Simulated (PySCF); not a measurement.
Timings for C5H4F2O: B97-2 and PBE0

C5H4F2O (SMILES CC#CC(=O)C(F)F) has 12 atoms, and is taken here as neutral and with spin multiplicity 1. An NMR calculation at the PBE0/pcSseg-1 level (156 basis functions) needed 16 s in PySCF, on 1 thread of an Arm Neoverse V1. Every run below took under a minute.

Neighbour distances: C–F 1.35 Å, C–O 1.20 Å, C–C 1.21 to 1.55 Å, C–H 1.09 to 1.10 Å. NMR calculations with field gradients, run with PySCF 2.14.0 (with in-house routines). Settings: pcSseg-1 (156 functions); density fitting. Hardware for each run: 1 thread of an Arm Neoverse V1.

Method  Mean C shielding (ppm)  Mean H shielding (ppm)  HOMO–LUMO gap (eV)  Wall time
B97-2   88.3                    28.58                   5.67                16 s
PBE0    87.1                    28.49                   6.03                16 s

No ratio is drawn from the two times, since the runs differ in settings.

Times are wall-clock times, each measured once on a shared host, where other jobs can slow it. Results belong to these settings; their convergence is not shown here.
